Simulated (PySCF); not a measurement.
# How long does CAM-B3LYP take for ErHO2?

ErHO2 has 4 atoms, and is taken here as neutral and with spin multiplicity 1. A run at the CAM-B3LYP level (66 basis functions) took 7.0 s in PySCF, on 2 threads of an Arm Neoverse V1, building on an earlier run. Every run below took under a minute.

Neighbour distances: Er–O 1.82 to 2.03 Å, O–H 0.96 Å. Single points with forces, computed with PySCF 2.14.0. Settings: Er lcecp-1-SVP with ECP57, O def2-SVP, H def2-SVP (66 functions); density fitting; 11 f electrons in the core, outside the multiplicity; started from an earlier run. Hardware for each run: 2 threads of an Arm Neoverse V1.

| Method | Energy (hartree) | HOMO–LUMO gap (eV) | Dipole (D) | Wall time |
| --- | --- | --- | --- | --- |
| M06-L | −189.22481 | 3.02 | 6.01 | 12 s |
| CAM-B3LYP | −189.15570 | 6.01 | 6.42 | 7.0 s |

No ratio is drawn from the two times, because of a start from an earlier run.

The CAM-B3LYP run was launched with `OMP_NUM_THREADS=2 python run.py`.

Each time is the wall time of a single run on a shared host, where other jobs can slow it. Results belong to these settings; their convergence is not shown here.
